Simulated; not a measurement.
# What PBE and HSE06 cost for TaAs2

The system is a crystal of composition TaAs2. A run at the HSE06 level (6 atoms, 6×6×2 k mesh) finished in 1.9 min, on one NVIDIA H100 GPU and 2 threads of an AMD EPYC 7R13 (Zen 3).

Cell: 6 atoms, space group C2/m, edges of 4.984, 4.984 and 7.798 Å, angles of 117.8°, 117.8° and 40.1°, 18.05 Å³ per atom. Single points with forces, stress and fields on a grid, computed with an electronic-structure code. Settings: no spin polarisation.

| Method | Basis | k mesh | Gap (eV) | Pressure (GPa) | Largest force (eV/Å) | Wall time | Hardware | Notes |
| --- | --- | --- | --- | --- | --- | --- | --- | --- |
| PBE | PAW, 420 eV | 8×8×4 | none | 2.3 | 0.205 | 13 s | 2 threads, AMD EPYC 7R13 (Zen 3) | also bands on a path |
| r²SCAN | PAW, 500 eV | 8×8×4 | none | 0.0 | 0.002 | 23 s | 2 threads, AMD EPYC 7R13 (Zen 3) | also bands on a path |
| HSE06 | PAW, 420 eV | 6×6×2 | none | −1.8 | 0.078 | 1.9 min | 1 × NVIDIA H100 + 2 threads, AMD EPYC 7R13 (Zen 3) | also bands on a path |
| PBE0 | PAW, 420 eV | 6×6×2 | 0.46 | −1.9 | 0.105 | 2.9 min | 1 × NVIDIA H100 + 2 threads, AMD EPYC 7R13 (Zen 3) |  |

No ratio to PBE is drawn for r²SCAN, HSE06 or PBE0, since the runs differ in hardware or settings.

Starting cell: 6 atoms, space group C2/m, edges of 4.986, 4.986 and 7.801 Å, angles of 117.8°, 117.8° and 40.1°, 18.07 Å³ per atom. Relaxations of cell and atoms, run with an electronic-structure code. Settings: a 12×12×6 k mesh; no spin polarisation.

| Method | Basis | Relaxed volume (Å³/atom) | Gap (eV) | Wall time | Hardware | Notes |
| --- | --- | --- | --- | --- | --- | --- |
| PBE | PAW, 420 eV | 18.31 | none | 2.1 min | 8 threads, Intel Xeon at 2.5 GHz (Skylake/Cascade Lake) | also fields on a grid |
| r²SCAN | PAW, 500 eV | 18.05 | none | 5.9 min | 1 thread, Intel Xeon 6975P-C (Granite Rapids) |  |

No ratio is drawn from the two times, since the runs differ in hardware and settings.

The r²SCAN (relaxation) run was launched with `dft run input.yaml --threads 1 --pin off --max-ram 2560MiB --backend cpu --events-out ev --progress --plain --runs-dir out`.

Each time is the wall time of a single run on a host shared with other jobs, which makes it rough. Other jobs may have used the GPU too. The program was a development build of December 2026, and later builds may differ in speed. Gaps are read on the k mesh, which can miss the band edges. The 6×6×2 mesh is coarse, and a denser one would cost more. Results belong to these settings; their convergence is not shown here.
